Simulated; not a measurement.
# Timings for CH6AlMgSi: MP2 and CCSD(T)

CH6AlMgSi has 10 atoms, and is taken here as neutral and with spin multiplicity 2. A run at the CCSD(T)/def2-SVP level (98 basis functions) took 48 s, on 2 threads of an Intel Xeon at 2.5 GHz (Skylake/Cascade Lake). Every run below took under a minute.

Neighbour distances include: Al–Si 2.47 Å, Mg–Si 2.94 Å, Mg–Al 2.66 Å, Si–C 1.82 Å. Single points, computed with an electronic-structure code. Settings: unrestricted. Each run used 2 threads of an Intel Xeon at 2.5 GHz (Skylake/Cascade Lake).

| Method | Basis | Energy (hartree) | Correlation energy (hartree) | Wall time | Notes |
| --- | --- | --- | --- | --- | --- |
| MP2 | def2-TZVPP (231 functions) | −772.36701 | −0.57419 | 52 s | 12 frozen orbitals |
| CCSD(T) | def2-SVP (98 functions) | −771.90311 | −0.41750 | 48 s | 12 frozen orbitals |

No cost ratio is given, since the runs differ in settings. ⟨S²⟩ of the unrestricted determinant reaches 1.04, against 0.75 for a pure spin state.

The CCSD(T)/def2-SVP run was launched with `dft run input.yaml --threads 2 --pin off --max-ram 4350MiB --events-out events.jsonl --progress --plain --runs-dir runs`.

Each time is the wall time of a single run on a shared host, where other jobs can slow it. The program was a development build of December 2026, and later builds may differ in speed. Unless noted, its times include a search for a lower state from other starts. Results belong to these settings; their convergence is not shown here.
